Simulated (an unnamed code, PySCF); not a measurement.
# How long does CCSD(T) take for HfN3H6Cl?

HfN3H6Cl (SMILES [NH2][Hf]([NH2])([NH2])[Cl]) has 11 atoms, and is taken here as neutral and with spin multiplicity 1. A run at the CCSD(T)/def2-TZVPP level (275 basis functions) finished in 7.5 min in the unnamed code, on 4 threads of an Arm Neoverse V1.

Neighbour distances: Hf–Cl 2.39 Å, Hf–N 2.03 Å, N–H 1.01 Å. Single points, computed with the unnamed code. Settings: core potential. Each run used 4 threads of an Arm Neoverse V1.

| Method | Basis | Energy (hartree) | Correlation energy (hartree) | HOMO–LUMO gap (eV) | Dipole (D) | Wall time | Notes |
| --- | --- | --- | --- | --- | --- | --- | --- |
| LDA | def2-TZVPP (275 functions) | −673.42101 | – | 5.03 | – | 1.8 s |  |
| revPBE-D4 | def2-TZVPP (275 functions) | −676.32689 | – | 5.11 | – | 2.9 s |  |
| B97M-V | def2-TZVPP (275 functions) | −676.25702 | – | 5.60 | – | 14 s |  |
| r²SCAN-D4 | def2-TZVPP (275 functions) | −676.30097 | – | 5.63 | 2.83 | 7.5 s | also forces |
| CAM-B3LYP-D4 | def2-TZVPP (275 functions) | −676.30349 | – | 9.39 | – | 4.8 s |  |
| HSE06-D4 | def2-TZVPP (275 functions) | −676.02575 | – | 6.52 | – | 4.6 s |  |
| PBE0-D4 | def2-TZVPP (275 functions) | −676.04376 | – | 7.28 | – | 4.3 s |  |
| B2PLYP | def2-TZVPP (275 functions) | −676.03465 | – | – | – | 8.0 s | 8 frozen orbitals |
| MP2 | def2-QZVPP (502 functions) | −675.43481 | −1.27996 | – | – | 24 s | 8 frozen orbitals |
| RPA@PBE | def2-TZVPP (275 functions) | −675.88335 | −1.82008 | – | – | 8.5 s | 8 frozen orbitals |
| CCSD(T) | def2-TZVPP (275 functions) | −675.37795 | −1.24495 | – | – | 7.5 min | 8 frozen orbitals |

With matching settings and hardware, B2PLYP/def2-TZVPP took about 4.6 times as long as LDA/def2-TZVPP, RPA@PBE/def2-TZVPP about 4.9 times and CCSD(T)/def2-TZVPP about 260 times. No ratio to LDA/def2-TZVPP is drawn for r²SCAN-D4/def2-TZVPP or MP2/def2-QZVPP, since the runs differ in settings.

Neighbour distances: Hf–Cl 2.39 Å, Hf–N 2.03 Å, N–H 1.01 Å. Single points, computed with PySCF 2.14.0. Settings: density fitting; core potential. Each run used 2 threads of an Arm Neoverse V2.

| Method | Basis | Energy (hartree) | Correlation energy (hartree) | HOMO–LUMO gap (eV) | Dipole (D) | Notes |
| --- | --- | --- | --- | --- | --- | --- |
| PBE-D4 | def2-TZVPP (275 functions) | −676.03278 | – | 5.08 | 2.78 |  |
| r²SCAN-D4 | def2-TZVPP (275 functions) | −676.30117 | – | 5.63 | 2.82 |  |
| PBE0-D4 | def2-TZVPP (275 functions) | −676.04383 | – | 7.28 | 2.78 |  |
| B2PLYP | def2-TZVPP (275 functions) | −676.03465 | – | – | – | 8 frozen orbitals |
| MP2 | def2-TZVPP (275 functions) | −675.29769 | −1.16474 | – | – | 8 frozen orbitals |
| CCSD(T) | def2-SVP (122 functions) | −674.69572 | −0.94336 | – | – | 8 frozen orbitals |

The CCSD(T)/def2-TZVPP run was launched with `dft run in.yaml --threads 4 --pin off --events-out ev --progress --plain --max-ram 11315MiB`.

Times are wall-clock times, each measured once on a shared host, where other jobs can slow it. The unnamed code was a development build of December 2026, and later builds may differ in speed. Unless noted, its times include a search for a lower state from other starts. The results hold for the settings shown, and need not be converged.
